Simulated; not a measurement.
# C2H5AlSi at 6 levels of theory: results, times and hardware

C2H5AlSi has 9 atoms, and is taken here as neutral and with spin multiplicity 1. A run at the CCSD(T)/def2-TZVPP level (216 basis functions) needed 50 s, on 2 threads of an Intel Xeon Platinum 8175M (Skylake). Every run below took under a minute.

Neighbour distances include: Al–Si 2.72 Å, Si–C 1.68 Å, Al–C 1.94 to 1.95 Å, Al–H 1.60 Å. Single points, computed with an electronic-structure code. Settings: def2-TZVPP (216 functions). Each one ran with 2 threads of an Intel Xeon Platinum 8175M (Skylake).

| Method | Energy (hartree) | Correlation energy (hartree) | HOMO–LUMO gap (eV) | Wall time | Notes |
| --- | --- | --- | --- | --- | --- |
| PBE-D4 | −610.73841 | – | – | 2.6 s |  |
| r²SCAN-D4 | −611.02424 | – | – | 4.5 s |  |
| B3LYP-D4 | −611.18905 | – | – | 3.7 s |  |
| PBE0-D4 | −610.79601 | – | 5.14 | 3.9 s |  |
| ωB97M-V | −611.05236 | – | – | 10 s |  |
| CCSD(T) | −610.06773 | −0.58857 | – | 50 s | 12 frozen orbitals |

At the same numerical settings on the same kind of machine, r²SCAN-D4 took about 1.7 times as long as PBE-D4, ωB97M-V about 3.8 times and CCSD(T) about 19 times.

The CCSD(T) run was launched with `dft run in.yaml --threads 2 --pin off --events-out ev --progress --plain --max-ram 4352MiB`.

Times are wall-clock times, each measured once on a shared host, where other jobs can slow it. The times of the program are those of a development build of December 2026. Unless noted, its times include a search for a lower state from other starts. Results belong to these settings; their convergence is not shown here.
